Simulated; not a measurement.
Timings for Na2HfH6O6: PBE and r²SCAN

The system is a crystal of composition Na2HfH6O6. A run at the r²SCAN level (15 atoms, 4×4×4 k mesh) finished in 30 s, on 1 thread of an Arm Neoverse V1.

Cell: 15 atoms, space group R-3, edges of 5.867 Å, angles of 61.5°, 9.84 Å³ per atom. Single points with forces, stress, populations, fields on a grid and field gradients, run with an electronic-structure code. Settings: a 4×4×4 k mesh. Each one ran with 1 thread of an Arm Neoverse V1.

Method   Basis                           Gap (eV)  Pressure (GPa)  Largest force (eV/Å)  Wall time  Notes
PBE+SOC  fully relativistic PAW, 420 eV  4.55      1.4             0.013                 1.9 min    noncollinear spin
r²SCAN   PAW, 500 eV                     5.19      −2.2            0.404                 30 s       no spin polarisation

No cost ratio is given, since the runs differ in settings.

The r²SCAN run was launched with:
    dft run input.yaml --threads 1 --pin off --max-ram 2560MiB --backend cpu --events-out ev --progress --plain --runs-dir out

Times are wall-clock times, each measured once on a host shared with other jobs, which makes it rough. The times of the program are those of a development build of December 2026. With spin, its times can include a search for a lower state. Gaps are read on the k mesh, which can miss the band edges. The results hold for the settings shown, and need not be converged.
